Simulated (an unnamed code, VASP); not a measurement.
# Timings for Be4Zn12O16: PBEsol and HSE06

The system is an interface cell of composition Be4Zn12O16. A run at the HSE06 level (32 atoms, 3×4×1 k mesh) needed 1.8 min in the unnamed code, on 7 threads of an Arm Neoverse V2.

Cell: 32 atoms, edges of 4.347, 2.693 and 24.782 Å, angles of 90°. Single point with forces, populations and analysis of states, computed with the unnamed code. Settings: plane waves to 420 eV with PAW; a 3×4×1 k mesh; no spin polarisation. HSE06 took 1.8 min on 7 threads of an Arm Neoverse V2. Result: gap 2.43 eV, largest force 0.099 eV/Å.

The cell is the same as above. Single point with forces and stress, run with VASP 6.6.1. Settings: plane waves to 520 eV with PAW (Be, O, Zn); a 4×6×1 k mesh; no spin polarisation. PBEsol result: gap 0.68 eV, largest force 0.085 eV/Å.

The HSE06 run was launched with `dft run in.yaml --threads 7 --pin off --max-ram 13300MiB --runs-dir r --events-out ev --progress --plain`.

Each time is the wall time of a single run on a host shared with other jobs, which makes it rough. The unnamed code was a development build of December 2026, and later builds may differ in speed. Gaps lie between the cell's highest filled and lowest empty level on the k mesh. The results hold for the settings shown, and need not be converged.
